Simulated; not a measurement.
# The cost of calculations on MgSi11O24

The system is a supercell of composition MgSi11O24. A run at the HSE06 level (36 atoms, 1×1×1 shifted k mesh) needed 22 s, on one NVIDIA H100 GPU and 2 threads of an AMD EPYC 7R13 (Zen 3), building on an earlier run. Every run below took under a minute.

Cell: 36 atoms, edges of 7.453, 7.453 and 10.037 Å, angles of 70.3°, 70.3° and 71.3°, 13.35 Å³ per atom. Single points with forces, run with an electronic-structure code. Settings: a 1×1×1 shifted k mesh; no spin polarisation. Each one ran with one NVIDIA H100 GPU and 2 threads of an AMD EPYC 7R13 (Zen 3).

| Method | Basis | Gap (eV) | Largest force (eV/Å) | Wall time | Notes |
| --- | --- | --- | --- | --- | --- |
| LDA | PAW, 420 eV | 0.08 | 0.389 | 31 s |  |
| PBE | PAW, 550 eV | 0.08 | 0.029 | 18 s |  |
| r²SCAN | PAW, 500 eV | 0.09 | 0.394 | 15 s |  |
| HSE06 | PAW, 420 eV | 0.57 | 0.471 | 22 s | started from an earlier run; also populations and analysis of states |

No ratio to PBE is drawn for r²SCAN or HSE06, since the runs differ in settings. The gap is 0.49 eV wider with HSE06 than with LDA. At one k point in this cell, the results of HSE06 may be off.

Each time is the wall time of a single run on a host shared with other jobs, which makes it rough. Other jobs may have used the GPU too. The times of the program are those of a development build of December 2026. Gaps lie between the cell's highest filled and lowest empty level on the k mesh. The 1×1×1 mesh is coarse, and a denser one would cost more. The results hold for the settings shown, and need not be converged.
